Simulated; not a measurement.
# What r²SCAN and HSE06 cost for Li64NO31

The system is a supercell of composition Li64NO31 with a charge of −1 per cell. A run at the HSE06 level (96 atoms, 1×1×1 shifted k mesh) needed 18 s, on one NVIDIA GB300 GPU and 8 threads of an Arm Neoverse V2. Every run below took under a minute.

Cell: 96 atoms, edges of 9.160 Å, angles of 90°, 8.01 Å³ per atom. Single points with forces, populations and analysis of states, computed with an electronic-structure code. Settings: a 1×1×1 shifted k mesh; no spin polarisation; symmetry off. Each one ran with one NVIDIA GB300 GPU and 8 threads of an Arm Neoverse V2.
- r²SCAN (plane waves to 500 eV with PAW): 4.7 s; gap 4.40 eV, largest force 0.022 eV/Å
- HSE06 (plane waves to 420 eV with PAW): 18 s; gap 5.20 eV, largest force 0.047 eV/Å

No cost ratio is given, since the runs differ in settings.

The HSE06 run was launched with `dft run in.yaml --threads 8 --pin off --max-ram 118750MiB --runs-dir r --events-out ev --progress --plain --backend cuda --devices 0,`.

Times are wall-clock times, each measured once on a shared host, where other jobs can slow it. Other jobs may have used the GPU too. The times of the program are those of a development build of December 2026. Gaps lie between the cell's highest filled and lowest empty level on the k mesh. Results belong to these settings; their convergence is not shown here.
